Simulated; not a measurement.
# Timings for C6H14N4O2W: PBE, PBE0 and more

C6H14N4O2W has 27 atoms, and is taken here with a charge of +1 and with spin multiplicity 2. A run at the PBE0-D4/def2-TZVP level (496 basis functions) needed 14 s, on one NVIDIA H100 GPU and 2 threads of an AMD EPYC 7R13 (Zen 3).

Neighbour distances include: W–O 1.74 Å, W–N 2.09 to 2.38 Å, W–C 2.67 Å, C–N 1.31 to 1.44 Å. Single points, run with an electronic-structure code. Settings: def2-TZVP (496 functions); unrestricted; no search from other starts; density fitting; core potential. Each run used one NVIDIA H100 GPU and 2 threads of an AMD EPYC 7R13 (Zen 3).

| Method | Energy (hartree) | Wall time | Notes |
| --- | --- | --- | --- |
| PBE-D4 | −673.11322 | 14 s | started from an earlier run |
| BHLYP-D4 | −673.23638 | 16 s | started from an earlier run |
| PBE0-D4 | −673.04276 | 14 s |  |

No ratio to PBE-D4 is drawn for BHLYP-D4 or PBE0-D4, because of different settings or a start from an earlier run.

The PBE0-D4 run was launched with `dft run in.yaml --threads 2 --pin off --events-out ev --progress --plain --max-ram 32768MiB --backend cuda --devices 0, --max-vram 18GiB`.

Each time is the wall time of a single run on a host shared with other jobs, which makes it rough. Other jobs may have used the GPU too. The times of the program are those of a development build of December 2026. Results belong to these settings; their convergence is not shown here.
